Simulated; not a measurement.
# Ge4S: results and run times by method

The system is a crystal of composition Ge4S. A run at the r²SCAN level (10 atoms, 8×8×2 k mesh) finished in 46 s, on 1 thread of an Intel Xeon 6975P-C (Granite Rapids). Every run below took under a minute.

Cell: 10 atoms, space group Pmma, edges of 3.850, 4.107 and 16.072 Å, angles of 90°, 25.41 Å³ per atom. Single points with forces and stress, run with an electronic-structure code. Settings: no spin polarisation. Each one ran with 1 thread of an Intel Xeon 6975P-C (Granite Rapids).

| Method | Basis | k mesh | Gap (eV) | Pressure (GPa) | Largest force (eV/Å) | Wall time |
| --- | --- | --- | --- | --- | --- | --- |
| PBE | PAW, 420 eV | 6×6×2 | none | 0.0 | 0.028 | 18 s |
| r²SCAN | PAW, 500 eV | 8×8×2 | none | −2.6 | 0.175 | 46 s |

No cost ratio is given, since the runs differ in settings.

The r²SCAN run was launched with `dft run input.yaml --threads 1 --pin off --max-ram 2560MiB --backend cpu --events-out ev --progress --plain --runs-dir out`.

Each time is the wall time of a single run on a host shared with other jobs, which makes it rough. The times of the program are those of a development build of December 2026. The results hold for the settings shown, and need not be converged.
